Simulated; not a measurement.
# Timings for GaAlBSiH4Cl: HF and r²SCAN

GaAlBSiH4Cl has 9 atoms, and is taken here as neutral and with spin multiplicity 1. A run at the r²SCAN-D4/def2-SVP level (120 basis functions) needed 2.7 s, on 2 threads of an Intel Xeon Platinum 8375C (Ice Lake). Every run below took under ten seconds.

Neighbour distances include: Ga–Si 2.83 Å, Al–Cl 2.02 Å, Al–Si 2.58 Å, B–Si 1.93 Å. No bond of normal length joins GaAlBSiH2Cl, H and H, which come within 1.99 Å. Single points, computed with an electronic-structure code. Each run used 2 threads of an Intel Xeon Platinum 8375C (Ice Lake).
- r²SCAN-D4 (def2-SVP, 120 functions; no search from other starts): 2.7 s; energy −2943.50910 hartree, HOMO–LUMO gap 1.83 eV
- HF (STO-3G, 54 functions): 2.1 s; energy −2906.59113 hartree

No ratio is drawn from the two times, since the runs differ in settings.

The r²SCAN-D4/def2-SVP run was launched with `dft run input.yaml --threads 2 --pin off --max-ram 4350MiB --events-out events.jsonl --progress --plain --runs-dir runs`.

Times are wall-clock times, each measured once on a shared host, where other jobs can slow it. The program was a development build of December 2026, and later builds may differ in speed. Unless noted, its times include a search for a lower state from other starts. Results belong to these settings; their convergence is not shown here.
